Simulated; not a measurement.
C2H3CaCl: results and run times by method

C2H3CaCl has 7 atoms, and is taken here as neutral and with spin multiplicity 3, which need not be its ground state. A run at the PBE0/def2-TZVPD level (183 basis functions) needed 30 s, on 2 threads of an Arm Neoverse V2. Every run below took under a minute.

Neighbour distances include: Ca–Cl 2.50 Å, Ca–C 2.31 to 2.65 Å, C–C 1.34 Å, Ca–H 2.34 Å. Single point, computed with an electronic-structure code. Settings: def2-TZVPD (183 functions); unrestricted. PBE0 took 30 s on 2 threads of an Arm Neoverse V2. Result: energy −1215.33418 hartree.

Another geometry was used too. Neighbour distances include: Ca–Cl 2.47 Å, Ca–C 2.31 to 2.64 Å, C–C 1.35 Å, Ca–H 2.32 Å. Single point, run with an electronic-structure code. Settings: def2-SVP (85 functions); unrestricted; no search from other starts. r²SCAN-D4 took 5.1 s on 2 threads of an Arm Neoverse V2. Result: energy −1215.32940 hartree.

The PBE0/def2-TZVPD run was launched with:
    dft run input.yaml --threads 2 --pin off --max-ram 4350MiB --events-out events.jsonl --progress --plain --runs-dir runs

Times are wall-clock times, each measured once on a host shared with other jobs, which makes it rough. The times of the program are those of a development build of December 2026. Unless noted, its times include a search for a lower state from other starts. The results hold for the settings shown, and need not be converged.
